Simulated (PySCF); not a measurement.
# Timings for C6H9FO2: B97-D and PBE0

C6H9FO2 (SMILES COC1CC(F)C2OC12) has 18 atoms, and is taken here as neutral and with spin multiplicity 1. A TDDFT calculation at the PBE0/def2-SVPD level (261 basis functions) took 59 s in PySCF, on 1 thread of an Arm Neoverse V1. Every run below took under five minutes.

Neighbour distances: C–F 1.38 Å, C–O 1.39 to 1.41 Å, C–C 1.46 to 1.54 Å, C–H 1.08 to 1.10 Å. TDDFT calculations with polarisability, computed with PySCF 2.14.0 (with in-house routines). Settings: density fitting. Hardware for each run: 1 thread of an Arm Neoverse V1.

| Method | Basis | Lowest singlet excitation (eV) | HOMO–LUMO gap (eV) | Wall time | Notes |
| --- | --- | --- | --- | --- | --- |
| B97-D | STO-3G (54 functions) | 7.09 | 7.00 | 8.0 s | 6 singlets and 2 triplets; continuum solvent, water |
| PBE0 | def2-SVPD (261 functions) | 7.20 | 8.38 | 59 s | 6 singlets and 2 triplets |

No ratio is drawn from the two times, since the runs differ in settings.

Each time is the wall time of a single run on a shared host, where other jobs can slow it. The results hold for the settings shown, and need not be converged.
